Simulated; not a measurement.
# What PBE and CCSD(T) cost for Si5

Si5 has 5 atoms, and is taken here with a charge of +1 and with spin multiplicity 2. A run at the CCSD(T)/def2-TZVPP level (210 basis functions) needed 9.3 min, on 4 threads of an Arm Neoverse V1, building on an earlier run. Every run below took under ten minutes.

Neighbour distances: Si–Si 2.26 to 2.43 Å. Single points, computed with an electronic-structure code. Settings: unrestricted; no search from other starts; started from an earlier run. Hardware for each run: 4 threads of an Arm Neoverse V1.

| Method | Basis | Energy (hartree) | Correlation energy (hartree) | Wall time | Notes |
| --- | --- | --- | --- | --- | --- |
| PBE-D4 | def2-TZVP (185 functions) | −1446.44248 | – | 3.5 s | also forces |
| r²SCAN-D4 | def2-TZVP (185 functions) | −1447.01040 | – | 9.5 s |  |
| PBE0-D4 | def2-TZVP (185 functions) | −1446.54540 | – | 7.5 s |  |
| r²SCANh-D4 | def2-TZVP (185 functions) | −1446.99656 | – | 12 s |  |
| ωB97M-V | def2-TZVP (185 functions) | −1447.03911 | – | 16 s |  |
| CCSD(T) | def2-TZVPP (210 functions) | −1444.89323 | −0.58882 | 9.3 min | 25 frozen orbitals |

No ratio to PBE-D4/def2-TZVP is drawn for the higher levels, since the runs differ in settings. ⟨S²⟩ of the unrestricted determinant reaches 1.19, against 0.75 for a pure spin state. The T1 diagnostic reaches 0.057, so coupled cluster is less dependable here than usual.

The CCSD(T)/def2-TZVPP run was launched with `dft run in.yaml --threads 4 --pin off --events-out ev --progress --plain --max-ram 4787MiB`.

Times are wall-clock times, each measured once on a host shared with other jobs, which makes it rough. The times of the program are those of a development build of December 2026. The results hold for the settings shown, and need not be converged.
